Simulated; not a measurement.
# CsYZnTe3 at 3 levels of theory: results, times and hardware

The system is a crystal of composition CsYZnTe3. A run at the PBE0 level (12 atoms, 4×4×2 k mesh) needed 3.6 min, on 4 threads of an AMD EPYC 9R45 (Zen 5).

Starting cell: 12 atoms, space group Cmcm, edges of 8.639, 8.639 and 11.610 Å, angles of 90°, 90° and 150.6°, 35.46 Å³ per atom. Relaxations of cell and atoms, run with an electronic-structure code. Settings: no spin polarisation.
- PBE (plane waves to 420 eV with PAW; 6×6×4 mesh): 16 min on 1 thread of an Intel Xeon at 2.7 GHz; relaxed volume 37.64 Å³/atom, gap 1.42 eV
- r²SCAN (plane waves to 500 eV with PAW (an earlier set); 6×6×2 mesh): 1.7 min on 4 threads of an AMD EPYC 9R45 (Zen 5); relaxed volume 36.90 Å³/atom, gap 1.81 eV

No ratio is drawn from the two times, since the runs differ in hardware and settings.

Another cell: 12 atoms, space group Cmcm, edges of 8.824, 8.824 and 11.725 Å, angles of 90°, 90° and 151°, 36.90 Å³ per atom. Single point with forces, stress, DOS, Bader charges, populations and fields on a grid, computed with an electronic-structure code. Settings: plane waves to 420 eV with PAW (an earlier set); a 4×4×2 k mesh; no spin polarisation. PBE0 took 3.6 min on 4 threads of an AMD EPYC 9R45 (Zen 5). Result: gap 2.85 eV, pressure 0.0 GPa, largest force 0.067 eV/Å.

The PBE0 run was launched with `dft run input.yaml --threads 4 --pin off --max-ram 10240MiB --backend cpu --events-out ev --progress --plain --runs-dir out`.

Each time is the wall time of a single run on a host shared with other jobs, which makes it rough. The times of the program are those of a development build of December 2026. Gaps are read on the k mesh, which can miss the band edges. Results belong to these settings; their convergence is not shown here.
